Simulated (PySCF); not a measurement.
# The cost of calculations on Ce2H6O7

Ce2H6O7 has 15 atoms, and is taken here as neutral and with spin multiplicity 1. A run at the B3LYP level (188 basis functions) needed 16 s in PySCF, on 4 threads of an Arm Neoverse V2, building on an earlier run.

Neighbour distances: Ce–Ce 4.23 Å, Ce–O 2.09 to 2.11 Å, O–H 0.97 Å. Single points with forces, run with PySCF 2.14.0. Settings: Ce lcecp-2-SVP with ECP46, O def2-SVP, H def2-SVP (188 functions); density fitting; started from an earlier run. Each run used 4 threads of an Arm Neoverse V2.

| Method | Energy (hartree) | HOMO–LUMO gap (eV) | Dipole (D) | Wall time |
| --- | --- | --- | --- | --- |
| BLYP | −607.25109 | 5.26 | 0.09 | 14 s |
| HF | −603.69550 | 13.46 | 0.11 | 9.0 s |
| B3LYP | −607.40978 | 7.04 | 0.10 | 16 s |
| CAM-B3LYP | −607.13679 | 9.56 | 0.10 | 22 s |

No ratio to BLYP is drawn for B3LYP or CAM-B3LYP, because of a start from an earlier run.

The B3LYP run was launched with `OMP_NUM_THREADS=4 python run.py`.

Each time is the wall time of a single run on a shared host, where other jobs can slow it. The results hold for the settings shown, and need not be converged.
